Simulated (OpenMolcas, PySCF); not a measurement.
# Timings for BNH2: PBE, CCSDTQ and more

BNH2 (SMILES B[N]) has 4 atoms, and is taken here as neutral and with spin multiplicity 1. A run at the CCSDTQ/STO-3G level (12 basis functions) finished in 12 s in PySCF, on 1 thread of an Arm Neoverse V1. Every run below took under a minute.

Neighbour distances: B–N 1.31 Å, B–H 1.18 Å. Single points, run with PySCF 2.14.0. Settings: STO-3G (12 functions). Each one ran with 1 thread of an Arm Neoverse V1.

| Method | Energy (hartree) | Correlation energy (hartree) | HOMO–LUMO gap (eV) | Dipole (D) | Wall time | Notes |
| --- | --- | --- | --- | --- | --- | --- |
| PBE | −79.53916 | – | 1.84 | 1.05 | 1.6 s |  |
| SVWN5 | −78.88847 | – | 1.79 | 1.18 | 1.3 s |  |
| r²SCAN | −79.60288 | – | 2.47 | 1.03 | 2.0 s |  |
| B3LYP | −79.65185 | – | 4.33 | 0.92 | 1.8 s |  |
| M06-2X | −79.63940 | – | 7.79 | 0.83 | 2.3 s |  |
| PBE0 | −79.54907 | – | 4.84 | 0.94 | 1.6 s |  |
| B2PLYP | −79.51932 | – | – | – | 1.8 s | 2 frozen orbitals |
| MP2 | −79.24844 | −0.08016 | – | – | 0.72 s | 2 frozen orbitals |
| CISD | −79.27650 | −0.10822 | – | – | 0.76 s | 2 frozen orbitals |
| CCSD(T) | −79.28625 | −0.11796 | – | – | 0.72 s | 2 frozen orbitals |
| CCSDT | −79.28741 | −0.11913 | – | – | 1.0 s | 2 frozen orbitals |
| CCSDT(Q) | −79.28761 | −0.11933 | – | – | 1.2 s | 2 frozen orbitals |
| CCSDTQ | −79.28760 | −0.11931 | – | – | 12 s | 2 frozen orbitals |

No ratio to PBE is drawn for the higher levels, because of a very short run. CCSDTQ lies 1.35 millihartree below CCSD(T).

The geometry is the same as above. Single points, run with OpenMolcas 26.06. Settings: STO-3G (12 functions). Each one ran with 1 thread of an AMD EPYC 7R43 (Zen 3).

| Method | Energy (hartree) | Correlation energy (hartree) | HOMO–LUMO gap (eV) | Dipole (D) | Notes |
| --- | --- | --- | --- | --- | --- |
| PBE | −79.53916 | – | 1.84 | 1.05 |  |
| r²SCAN | −79.60288 | – | 2.47 | 1.03 |  |
| HF | −79.16828 | – | 15.19 | 0.67 |  |
| B3LYP | −79.65185 | – | 4.33 | 0.92 |  |
| B2PLYP | −79.51932 | – | – | – | 2 frozen orbitals |
| MP2 | −79.24844 | −0.08016 | – | – | 2 frozen orbitals |
| CISD | −79.27650 | −0.10822 | – | – | 2 frozen orbitals |
| CCSD(T) | −79.28625 | −0.11796 | – | – | 2 frozen orbitals |

MP2 gives 68 % of the correlation energy of CCSD(T).

The CCSDTQ run was launched with `OMP_NUM_THREADS=1 python input.py`.

Each time is the wall time of a single run on a host shared with other jobs, which makes it rough. Results belong to these settings; their convergence is not shown here.
